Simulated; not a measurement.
# MgSi3 at 11 levels of theory: results, times and hardware

MgSi3 has 4 atoms, and is taken here as neutral and with spin multiplicity 3, which need not be its ground state. A run at the CCSD(T)/def2-TZVPP level (158 basis functions) needed 70 s, on 4 threads of an Arm Neoverse V1, building on an earlier run.

Neighbour distances: Si–Si 2.22 to 2.40 Å, Mg–Si 2.72 to 2.73 Å. Single points, run with an electronic-structure code. Settings: unrestricted; no search from other starts. Hardware for each run: 4 threads of an Arm Neoverse V1.

| Method | Basis | Energy (hartree) | Correlation energy (hartree) | Wall time | Notes |
| --- | --- | --- | --- | --- | --- |
| PBE-D4 | def2-TZVP (143 functions) | −1067.94405 | – | 3.0 s | started from an earlier run |
| B97M-V | def2-TZVP (143 functions) | −1068.22432 | – | 11 s | started from an earlier run |
| r²SCAN-D4 | def2-TZVP (143 functions) | −1068.38468 | – | 9.0 s | started from an earlier run |
| HF | 6-31G (52 functions) | −1066.16630 | – | 0.40 s |  |
| CAM-B3LYP-D4 | def2-TZVP (143 functions) | −1068.48065 | – | 9.0 s | started from an earlier run |
| PBE0-D4 | def2-TZVP (143 functions) | −1068.02815 | – | 5.5 s | started from an earlier run |
| r²SCAN0-D4 | def2-TZVP (143 functions) | −1068.36247 | – | 19 s | started from an earlier run |
| PBE-QIDH | def2-TZVP (143 functions) | −1067.71279 | – | 7.5 s | 16 frozen orbitals; started from an earlier run |
| MP2 | def2-TZVP (143 functions) | −1066.81273 | −0.48539 | 2.8 s | 16 frozen orbitals; started from an earlier run |
| RPA@PBE | def2-TZVP (143 functions) | −1067.11245 | −0.83390 | 3.9 s | 16 frozen orbitals; started from an earlier run |
| CCSD(T) | def2-TZVPP (158 functions) | −1066.88010 | −0.55262 | 70 s | 16 frozen orbitals; started from an earlier run |

No ratio to PBE-D4/def2-TZVP is drawn for the higher levels, because of different settings or a start from an earlier run.

The CCSD(T)/def2-TZVPP run was launched with `dft run in.yaml --threads 4 --pin off --events-out ev --progress --plain --max-ram 3916MiB`.

Each time is the wall time of a single run on a shared host, where other jobs can slow it. The times of the program are those of a development build of December 2026. Results belong to these settings; their convergence is not shown here.
